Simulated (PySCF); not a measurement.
# CH8BrGeNSi at 2 levels of theory: results, times and hardware

CH8BrGeNSi (SMILES C[NH][GeH2][SiH2]Br) has 13 atoms, and is taken here as neutral and with spin multiplicity 1. A TDDFT calculation at the PBE0/def2-SVPD level (207 basis functions) needed 26 s in PySCF, on 1 thread of an AMD EPYC 7B13 (Zen 3). Every run below took under a minute.

Neighbour distances include: Si–Br 2.22 Å, Ge–Si 2.33 Å, Ge–N 1.82 Å, C–N 1.45 Å. TDDFT calculations with polarisability, computed with PySCF 2.14.0 (with in-house routines). Settings: def2-SVPD (207 functions); density fitting. Each one ran with 1 thread of an AMD EPYC 7B13 (Zen 3).

| Method | Lowest singlet excitation (eV) | HOMO–LUMO gap (eV) | Wall time | Notes |
| --- | --- | --- | --- | --- |
| PBE0 | 4.62 | 5.85 | 26 s | 6 singlets and 2 triplets |
| ωB97X-D | 5.13 | 9.44 | 27 s | 6 singlets and 2 triplets; Tamm–Dancoff |

No cost ratio is given, since the runs differ in settings.

Times are wall-clock times, each measured once on a shared host, where other jobs can slow it. Results belong to these settings; their convergence is not shown here.
